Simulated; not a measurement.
What PBE and PBE0 cost for CH3LiSi

CH3LiSi has 6 atoms, and is taken here as neutral and with spin multiplicity 1. A geometry optimisation at the PBE0-D4/def2-TZVP level (100 basis functions) needed 26 s, on 2 threads of an Intel Xeon Platinum 8259CL (Cascade Lake). Every run below took under a minute.

Neighbour distances at the start include: Si–C 1.73 Å, Li–Si 2.49 Å, Li–C 1.92 Å, Si–H 1.51 to 1.54 Å. Geometry optimisation, run with an electronic-structure code. Settings: def2-TZVP (100 functions). PBE0-D4 took 26 s on 2 threads of an Intel Xeon Platinum 8259CL (Cascade Lake). Result: energy −336.67634 hartree, dipole 5.57 D.

Neighbour distances at the start include: Si–C 1.77 Å, Li–Si 2.10 Å, Li–C 2.36 Å, Si–H 1.42 Å. Geometry optimisation, run with an electronic-structure code. Settings: def2-SVP (56 functions). PBE-D4 took 9.0 s on 2 threads of an Intel Xeon Platinum 8259CL (Cascade Lake). Result: energy −336.49028 hartree, dipole 4.06 D.

The PBE0-D4/def2-TZVP run was launched with:
    dft run in.yaml --threads 2 --pin off --events-out ev --progress --plain --max-ram 4352MiB

Each time is the wall time of a single run on a host shared with other jobs, which makes it rough. The program was a development build of December 2026, and later builds may differ in speed. Unless noted, its times include a search for a lower state from other starts. The results hold for the settings shown, and need not be converged.
